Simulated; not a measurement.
# UPbO3 at 2 levels of theory: results, times and hardware

The system is a crystal of composition UPbO3. A run at the HSE06 level (5 atoms, 6×6×6 k mesh) took 11 min, on 4 threads of an Arm Neoverse N1, building on an earlier run.

Cell: 5 atoms, space group Pm-3m, edges of 4.464 Å, angles of 90°, 17.79 Å³ per atom. Single points with forces, stress and populations, computed with an electronic-structure code. Settings: plane waves to 420 eV with PAW; a 6×6×6 k mesh. Each run used 4 threads of an Arm Neoverse N1.

| Method | Gap (eV) | Pressure (GPa) | Net moment (μB) | Wall time | Notes |
| --- | --- | --- | --- | --- | --- |
| PBE+U | 0.01 | −2.6 | – | 5.6 s | U = 4 eV on U; no spin polarisation |
| HSE06 | none | −6.6 | 1.86 | 11 min | spin-polarised; started from an earlier run; also fields on a grid |

No ratio is drawn from the two times, since the runs differ in settings.

The HSE06 run was launched with `dft run input.yaml --threads 4 --pin off --max-ram 6144MiB --backend cpu --events-out ev --progress --plain --runs-dir out`.

Each time is the wall time of a single run on a shared host, where other jobs can slow it. The program was a development build of December 2026, and later builds may differ in speed. With spin, its times can include a search for a lower state. Gaps are read on the k mesh, which can miss the band edges. Some runs may not have reached the lowest state. Results belong to these settings; their convergence is not shown here.
